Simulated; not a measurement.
# The cost of calculations on In5Sb4Cl3

In5Sb4Cl3 has 12 atoms, and is taken here with a charge of +1 and with spin multiplicity 2. A run at the B2PLYP/def2-TZVP level (561 basis functions) took 12 s, on one NVIDIA H100 GPU and 2 threads of an AMD EPYC 7R13 (Zen 3), building on an earlier run. Every run below took under a minute.

Neighbour distances: In–Sb 2.72 to 2.84 Å, In–In 3.38 to 3.43 Å, In–Cl 2.63 to 2.77 Å. Single points, run with an electronic-structure code. Settings: def2-TZVP (561 functions); unrestricted; no search from other starts; density fitting; core potential. Each run used one NVIDIA H100 GPU and 2 threads of an AMD EPYC 7R13 (Zen 3).

| Method | Energy (hartree) | Wall time | Notes |
| --- | --- | --- | --- |
| PBE-D4 | −3292.11666 | 8.0 s | started from an earlier run |
| PBE0-D4 | −3292.23710 | 12 s |  |
| B2PLYP | −3290.32538 | 12 s | 51 frozen orbitals; started from an earlier run |

No ratio to PBE-D4 is drawn for PBE0-D4 or B2PLYP, because of different settings or a start from an earlier run. ⟨S²⟩ of the unrestricted determinant reaches 1.17, against 0.75 for a pure spin state.

The B2PLYP run was launched with `dft run in.yaml --threads 2 --pin off --events-out ev --progress --plain --max-ram 32768MiB --backend cuda --devices 0, --max-vram 18GiB`.

Each time is the wall time of a single run on a shared host, where other jobs can slow it. Other jobs may have used the GPU too. The program was a development build of December 2026, and later builds may differ in speed. The results hold for the settings shown, and need not be converged.
